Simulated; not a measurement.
# C2H4FLiSi at 2 levels of theory: results, times and hardware

C2H4FLiSi has 9 atoms, and is taken here as neutral and with spin multiplicity 1. A run at the r²SCAN-D4/def2-SVP level (89 basis functions) finished in 3.0 s, on 1 thread of an Arm Neoverse V1. Every run below took under ten seconds.

Neighbour distances include: Si–C 1.77 Å, Li–Si 2.59 Å, C–C 1.51 Å, Li–F 1.58 Å. Single points, run with an electronic-structure code. Each run used 1 thread of an Arm Neoverse V1.

| Method | Basis | Energy (hartree) | Wall time | Notes |
| --- | --- | --- | --- | --- |
| r²SCAN-D4 | def2-SVP (89 functions) | −475.08916 | 3.0 s | no search from other starts |
| HF | STO-3G (33 functions) | −468.01674 | 0.34 s |  |

No ratio is drawn from the two times, since the runs differ in settings.

The r²SCAN-D4/def2-SVP run was launched with `dft run input.yaml --threads 1 --pin off --max-ram 2610MiB --events-out events.jsonl --progress --plain --runs-dir runs`.

Each time is the wall time of a single run on a shared host, where other jobs can slow it. The times of the program are those of a development build of December 2026. Unless noted, its times include a search for a lower state from other starts. The results hold for the settings shown, and need not be converged.
